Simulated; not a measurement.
# The cost of calculations on C2H4OS

C2H4OS has 8 atoms, and is taken here as neutral and with spin multiplicity 1. A run at the CCSD(T)/def2-TZVPP level (191 basis functions) finished in 98 s, on 2 threads of an Arm Neoverse N1. Every run below took under five minutes.

Neighbour distances include: C–S 1.76 Å, C–O 1.35 Å, C–C 1.33 Å, S–H 1.34 Å. The geometry need not be a minimum. Single points, run with an electronic-structure code. Each run used 2 threads of an Arm Neoverse N1.

| Method | Basis | Energy (hartree) | Correlation energy (hartree) | HOMO–LUMO gap (eV) | Wall time | Notes |
| --- | --- | --- | --- | --- | --- | --- |
| BLYP-D4 | def2-TZVPP (191 functions) | −552.04628 | – | – | 3.6 s |  |
| PBE-D4 | def2-TZVPP (191 functions) | −551.73552 | – | – | 3.4 s |  |
| B97M-V | def2-TZVPP (191 functions) | −551.95906 | – | – | 15 s |  |
| r²SCAN-D4 | def2-TZVPP (191 functions) | −551.97197 | – | – | 7.5 s |  |
| HF | STO-3G (28 functions) | −544.09565 | – | – | 0.20 s |  |
| B3LYP-D4 | def2-TZVPP (191 functions) | −552.11209 | – | – | 4.6 s |  |
| PBE0-D4 | def2-TZVPP (191 functions) | −551.77209 | – | 6.61 | 4.5 s |  |
| ωB97M-V | def2-TZVPP (191 functions) | −552.00028 | – | – | 14 s |  |
| B2PLYP | def2-TZVPP (191 functions) | −551.83427 | – | – | 8.5 s | 8 frozen orbitals |
| MP2 | def2-QZVPP (361 functions) | −551.31611 | −0.79572 | – | 30 s | 8 frozen orbitals |
| RPA@PBE | def2-TZVPP (191 functions) | −551.64814 | −1.19248 | – | 8.0 s | 8 frozen orbitals |
| CCSD(T) | def2-TZVPP (191 functions) | −551.30740 | −0.80537 | – | 98 s | 8 frozen orbitals |

On like hardware and at like settings, B2PLYP/def2-TZVPP took about 2.5 times as long as PBE-D4/def2-TZVPP, RPA@PBE/def2-TZVPP about 2.4 times and CCSD(T)/def2-TZVPP about 29 times. No ratio to PBE-D4/def2-TZVPP is drawn for MP2/def2-QZVPP, since the runs differ in settings.

The CCSD(T)/def2-TZVPP run was launched with `dft run in.yaml --threads 2 --pin off --events-out ev --progress --plain --max-ram 4352MiB`.

Times are wall-clock times, each measured once on a host shared with other jobs, which makes it rough. The program was a development build of December 2026, and later builds may differ in speed. Unless noted, its times include a search for a lower state from other starts. The results hold for the settings shown, and need not be converged.
